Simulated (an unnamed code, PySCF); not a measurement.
# The cost of calculations on C3H3F

C3H3F (SMILES FC1=CC1) has 7 atoms, and is taken here as neutral and with spin multiplicity 1. A run at the CCSD(T)/def2-TZVPP level (166 basis functions) needed 26 s in the unnamed code, on 2 threads of an Intel Xeon Platinum 8259CL (Cascade Lake).

Neighbour distances: C–F 1.31 Å, C–C 1.28 to 1.55 Å, C–H 1.07 to 1.09 Å. The geometry need not be a minimum. Single points, run with the unnamed code. Settings: def2-TZVPP (166 functions). Each one ran with 2 threads of an Intel Xeon Platinum 8259CL (Cascade Lake).

| Method | Energy (hartree) | Correlation energy (hartree) | HOMO–LUMO gap (eV) | Wall time | Notes |
| --- | --- | --- | --- | --- | --- |
| PBE-D4 | −215.69933 | – | – | 1.7 s |  |
| r²SCAN-D4 | −215.82691 | – | – | 2.9 s |  |
| B3LYP-D4 | −215.94754 | – | – | 2.4 s |  |
| PBE0-D4 | −215.70609 | – | 7.81 | 2.2 s |  |
| ωB97M-V | −215.86415 | – | – | 6.5 s |  |
| CCSD(T) | −215.52841 | −0.77299 | – | 26 s | 4 frozen orbitals |

At the same numerical settings on the same kind of machine, r²SCAN-D4 took about 1.7 times as long as PBE-D4, ωB97M-V about 3.8 times and CCSD(T) about 15 times.

Another geometry was used too. Neighbour distances: C–F 1.30 Å, C–C 1.29 to 1.54 Å, C–H 1.08 to 1.10 Å. NMR calculations, computed with PySCF 2.14.0 (with in-house routines). Settings: pcSseg-2 (186 functions); density fitting. Each run used 1 thread of an Arm Neoverse N1.

| Method | Mean C shielding (ppm) | Mean H shielding (ppm) | HOMO–LUMO gap (eV) |
| --- | --- | --- | --- |
| PBE | 95.2 | 28.12 | 5.37 |
| B3LYP | 94.8 | 28.25 | 7.16 |

Neighbour distances at the start: C–F 1.32 Å, C–C 1.30 to 1.56 Å, C–H 1.09 to 1.11 Å. Geometry optimisation, computed with the unnamed code. Settings: def2-TZVP. MP2 took 42 s on 1 thread of an Arm Neoverse V2. Result: energy −215.47096 hartree, correlation energy −0.71776 hartree.

The CCSD(T)/def2-TZVPP run was launched with `dft run in.yaml --threads 2 --pin off --events-out ev --progress --plain --max-ram 4352MiB`.

Times are wall-clock times, each measured once on a host shared with other jobs, which makes it rough. The times of the unnamed code are those of a development build of December 2026. Unless noted, its times include a search for a lower state from other starts. Results belong to these settings; their convergence is not shown here.
